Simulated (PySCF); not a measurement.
# HoH3S3: results and run times by method

HoH3S3 has 7 atoms, and is taken here as neutral and with spin multiplicity 1. A run at the PBE0 level (102 basis functions) needed 5.7 s in PySCF, on 2 threads of an Arm Neoverse V1, building on an earlier run.

Neighbour distances: Ho–S 2.58 Å, S–H 1.37 Å. Single points with forces, computed with PySCF 2.14.0. Settings: Ho lcecp-1-SVP with ECP56, S def2-SVP, H def2-SVP (102 functions); density fitting; 10 f electrons in the core, outside the multiplicity; started from an earlier run. Hardware for each run: 2 threads of an Arm Neoverse V1.

| Method | Energy (hartree) | HOMO–LUMO gap (eV) | Dipole (D) | Wall time |
| --- | --- | --- | --- | --- |
| TPSS | −1233.89943 | 3.45 | 0.64 | 9.1 s |
| r²SCAN | −1233.76360 | 3.70 | 0.66 | 8.8 s |
| HF | −1231.36055 | 10.12 | 0.75 | 3.1 s |
| PBE0 | −1233.39645 | 5.00 | 0.66 | 5.7 s |

No ratio to TPSS is drawn for PBE0, because of a start from an earlier run.

The PBE0 run was launched with `OMP_NUM_THREADS=2 python run.py`.

Times are wall-clock times, each measured once on a shared host, where other jobs can slow it. The results hold for the settings shown, and need not be converged.
